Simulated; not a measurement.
# What PBE and r²SCAN cost for Mg2SiS4

The system is a periodic cell of composition Mg2SiS4. A run at the r²SCAN level (28 atoms, 3×4×5 k mesh) took 4.2 min, on 1 thread of an Intel Xeon Platinum 8259CL (Cascade Lake). Every run below took under five minutes.

Cell: 28 atoms, space group Pnma, edges of 12.707, 7.433 and 5.928 Å, angles of 90°, 20.00 Å³ per atom. Single points with forces, stress, populations and field gradients, computed with an electronic-structure code. Settings: a 3×4×5 k mesh; no spin polarisation. Hardware for each run: 1 thread of an Intel Xeon Platinum 8259CL (Cascade Lake).
- PBE (plane waves to 420 eV with PAW): 2.3 min; gap 2.98 eV, pressure 1.7 GPa, largest force 0.244 eV/Å
- r²SCAN (plane waves to 500 eV with PAW; also fields on a grid): 4.2 min; gap 3.46 eV, pressure 0.1 GPa, largest force 0.046 eV/Å

No ratio is drawn from the two times, since the runs differ in settings.

The r²SCAN run was launched with `dft run input.yaml --threads 1 --pin off --max-ram 2560MiB --backend cpu --events-out ev --progress --plain --runs-dir out`.

Times are wall-clock times, each measured once on a shared host, where other jobs can slow it. The program was a development build of December 2026, and later builds may differ in speed. Gaps are read on the k mesh, which can miss the band edges. Results belong to these settings; their convergence is not shown here.
